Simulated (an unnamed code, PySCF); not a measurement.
C4H4 at 11 levels of theory: results, times and hardware

C4H4 has 8 atoms, and is taken here with a charge of +1 and with spin multiplicity 2. A run at the CCSD(T)/def2-TZVPP level (180 basis functions) needed 9.0 min in the unnamed code, on 2 threads of an Arm Neoverse V2.

Neighbour distances: C–C 1.26 to 1.31 Å, C–H 1.09 Å. Single points, run with the unnamed code. Settings: unrestricted. Each run used 2 threads of an Arm Neoverse V2.

Method     Basis                       Energy (hartree)  Correlation energy (hartree)  Wall time  Notes
PBE-D4     def2-TZVPP (180 functions)  −154.24648        –                             4.6 s
r²SCAN-D4  def2-TZVPP (180 functions)  −154.35680        –                             9.5 s
B3LYP-D4   def2-TZVPP (180 functions)  −154.46406        –                             5.0 s
PBE0-D4    def2-TZVPP (180 functions)  −154.25541        –                             6.0 s
ωB97M-V    def2-TZVPP (180 functions)  −154.37307        –                             25 s
B2PLYP     def2-TZVPP (180 functions)  −154.30660        –                             7.5 s      4 frozen orbitals
MP2        def2-QZVPP (348 functions)  −154.06493        −0.59281                      54 s       4 frozen orbitals
CCSD(T)    def2-TZVPP (180 functions)  −154.08957        −0.62388                      9.0 min    4 frozen orbitals

No ratio to PBE-D4/def2-TZVPP is drawn for the higher levels, because of different settings or searches for a lower state. ⟨S²⟩ of the unrestricted determinant reaches 0.94, against 0.75 for a pure spin state.

Another geometry was used too. Neighbour distances: C–C 1.27 to 1.33 Å, C–H 1.10 Å. Single points, run with PySCF 2.14.0 (with in-house routines). Settings: def2-TZVP (148 functions); unrestricted; density fitting. Each one ran with 1 thread of an Arm Neoverse N1.

Method       Energy (hartree)
OPBE         −154.39232
HF           −153.46809
PBE0-D3(BJ)  −154.26523

⟨S²⟩ of the unrestricted determinant reaches 0.93, against 0.75 for a pure spin state.

The CCSD(T)/def2-TZVPP run was launched with:
    dft run in.yaml --threads 2 --pin off --events-out ev --progress --plain --max-ram 4352MiB

Times are wall-clock times, each measured once on a shared host, where other jobs can slow it. The times of the unnamed code are those of a development build of December 2026. Unless noted, its times include a search for a lower state from other starts. Results belong to these settings; their convergence is not shown here.
